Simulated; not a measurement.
# BSiHSeF: results and run times by method

BSiHSeF (SMILES FB=[SiH][Se]) has 5 atoms, and is taken here as neutral and with spin multiplicity 2. A run at the r²SCAN-D4/def2-SVP level (83 basis functions) finished in 2.3 s, on 1 thread of an Intel Xeon 6975P-C (Granite Rapids).

Neighbour distances: Si–Se 2.13 Å, B–Si 1.89 Å, B–F 1.29 Å, Si–H 1.46 Å. Single points, computed with an electronic-structure code. Settings: unrestricted. Each one ran with 1 thread of an Intel Xeon 6975P-C (Granite Rapids).

| Method | Basis | Energy (hartree) | Wall time | Notes |
| --- | --- | --- | --- | --- |
| r²SCAN-D4 | def2-SVP (83 functions) | −2815.76063 | 2.3 s | no search from other starts |
| HF | STO-3G (38 functions) | −2782.12178 | 0.98 s |  |

No ratio is drawn from the two times, since the runs differ in settings. ⟨S²⟩ of the unrestricted determinant reaches 1.17, against 0.75 for a pure spin state.

The r²SCAN-D4/def2-SVP run was launched with `dft run input.yaml --threads 1 --pin off --max-ram 2610MiB --events-out events.jsonl --progress --plain --runs-dir runs`.

Times are wall-clock times, each measured once on a host shared with other jobs, which makes it rough. The times of the program are those of a development build of December 2026. Unless noted, its times include a search for a lower state from other starts. Results belong to these settings; their convergence is not shown here.
